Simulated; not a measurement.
BeGeH2: results and run times by method

BeGeH2 has 4 atoms, and is taken here as neutral and with spin multiplicity 3, which need not be its ground state. A run at the CCSD(T)/def2-QZVPP level (185 basis functions) needed 5.4 min, on 1 thread of an Arm Neoverse V2. Every run below took under ten minutes.

Neighbour distances: Be–Ge 2.30 Å, Ge–H 1.60 Å, Be–H 1.35 Å. Single points, computed with an electronic-structure code. Settings: def2-QZVPP (185 functions). Each run used 1 thread of an Arm Neoverse V2.

Method   Energy (hartree)  Correlation energy (hartree)  Wall time  Notes
BLYP     −2092.95635       –                             4.2 s      unrestricted
PBE      −2092.55174       –                             3.7 s      unrestricted
B97M-V   −2092.53208       –                             12 s       unrestricted
r²SCAN   −2092.88177       –                             8.0 s      unrestricted
HF       −2091.14443       –                             7.5 s      unrestricted
B3LYP    −2092.96126       –                             6.0 s      unrestricted
PBE0     −2092.60971       –                             6.0 s      unrestricted
ωB97M-V  −2092.76443       –                             18 s       unrestricted
B2PLYP   −2092.46572       –                             9.0 s      15 frozen orbitals; unrestricted
CCSD(T)  −2091.30962       −0.17083                      5.4 min    15 frozen orbitals; restricted open-shell

No ratio to PBE is drawn for the higher levels, because of different settings or searches for a lower state.

The CCSD(T) run was launched with:
    dft run in.yaml --threads 1 --pin off --events-out ev --progress --plain --max-ram 2393MiB

Each time is the wall time of a single run on a host shared with other jobs, which makes it rough. The times of the program are those of a development build of December 2026. Unless noted, its times include a search for a lower state from other starts. Results belong to these settings; their convergence is not shown here.
